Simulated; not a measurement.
# How long does r²SCAN take for HgSiTe3?

The system is a crystal of composition HgSiTe3. A relaxation of cell and atoms at the r²SCAN+rVV10 level (5 atoms, 4×4×4 k mesh) needed 5.4 min, on 2 threads of an Intel Xeon at 2.5 GHz (Skylake/Cascade Lake). Every run below took under ten minutes.

Starting cell: 5 atoms, space group R3m, edges of 5.919 Å, angles of 73.6°, 37.24 Å³ per atom. Relaxation of cell and atoms, run with an electronic-structure code. Settings: plane waves to 500 eV with PAW; a 4×4×4 k mesh; no spin polarisation. r²SCAN+rVV10 took 5.4 min on 2 threads of an Intel Xeon at 2.5 GHz (Skylake/Cascade Lake). Result: relaxed volume 38.25 Å³/atom, no gap.

Starting cell: 5 atoms, space group R3m, edges of 5.581 Å, angles of 89.8°, 34.76 Å³ per atom. Relaxation of cell and atoms, run with an electronic-structure code. Settings: plane waves to 420 eV with PAW; a 4×4×4 k mesh; no spin polarisation. PBEsol took 3.3 min on 2 threads of an Intel Xeon at 2.5 GHz (Skylake/Cascade Lake). Result: relaxed volume 37.24 Å³/atom, no gap.

The r²SCAN+rVV10 run was launched with `dft run input.yaml --threads 2 --pin off --max-ram 2211MiB --backend cpu --events-out ev --progress --plain --runs-dir out`.

Times are wall-clock times, each measured once on a host shared with other jobs, which makes it rough. The program was a development build of December 2026, and later builds may differ in speed. Results belong to these settings; their convergence is not shown here.
